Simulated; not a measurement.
# The cost of calculations on CoGa64O96

The system is a supercell of composition CoGa64O96. A run at the r²SCAN level (161 atoms, 1×1×1 k mesh) took 18 s, on one NVIDIA H100 GPU and 4 threads of an AMD EPYC 7R13 (Zen 3).

Cell: 161 atoms, edges of 12.456, 12.333 and 11.754 Å, angles of 90°, 103.7° and 90°, 10.90 Å³ per atom. Single points with forces, run with an electronic-structure code. Settings: a 1×1×1 k mesh; spin-polarised; total moment held. Each run used one NVIDIA H100 GPU and 4 threads of an AMD EPYC 7R13 (Zen 3).

| Method | Basis | Gap (eV) | Largest force (eV/Å) | Net moment (μB) | Wall time | Notes |
| --- | --- | --- | --- | --- | --- | --- |
| PBE | PAW (an earlier set), 420 eV | none | 0.012 | 1.00 | 15 s | started from an earlier run |
| r²SCAN | PAW (an earlier set), 500 eV | none | – | 1.00 | 18 s |  |

No ratio is drawn from the two times, since the runs differ in settings.

Times are wall-clock times, each measured once on a host shared with other jobs, which makes it rough. Other jobs may have used the GPU too. The program was a development build of December 2026, and later builds may differ in speed. With spin, its times can include a search for a lower state. The 1×1×1 mesh is coarse, and a denser one would cost more. Some runs may not have reached the lowest state. The results hold for the settings shown, and need not be converged.
